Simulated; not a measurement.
# The cost of calculations on AlSi2H3O

AlSi2H3O has 7 atoms, and is taken here as neutral and with spin multiplicity 1. A run at the CCSD(T)/def2-TZVPP level (199 basis functions) finished in 48 s, on 2 threads of an Arm Neoverse V2. Every run below took under a minute.

Neighbour distances include: Si–Si 2.17 Å, Al–Si 2.59 Å, Si–O 1.65 Å, Si–H 1.49 to 1.52 Å. Single points, run with an electronic-structure code. Settings: def2-TZVPP (199 functions). Each one ran with 2 threads of an Arm Neoverse V2.
- PBE-D4: 2.7 s; energy −897.96692 hartree
- r²SCAN-D4: 6.0 s; energy −898.34417 hartree
- B3LYP-D4: 3.4 s; energy −898.53841 hartree
- PBE0-D4: 4.1 s; energy −898.03298 hartree, HOMO–LUMO gap 3.36 eV
- ωB97M-V: 12 s; energy −898.38126 hartree
- CCSD(T) (16 frozen orbitals): 48 s; energy −897.00022 hartree, correlation energy −0.60419 hartree

At the same numerical settings on the same kind of machine, r²SCAN-D4 took about 2.2 times as long as PBE-D4, ωB97M-V about 4.4 times and CCSD(T) about 18 times.

The CCSD(T) run was launched with `dft run in.yaml --threads 2 --pin off --events-out ev --progress --plain --max-ram 4352MiB`.

Each time is the wall time of a single run on a host shared with other jobs, which makes it rough. The times of the program are those of a development build of December 2026. Unless noted, its times include a search for a lower state from other starts. Results belong to these settings; their convergence is not shown here.
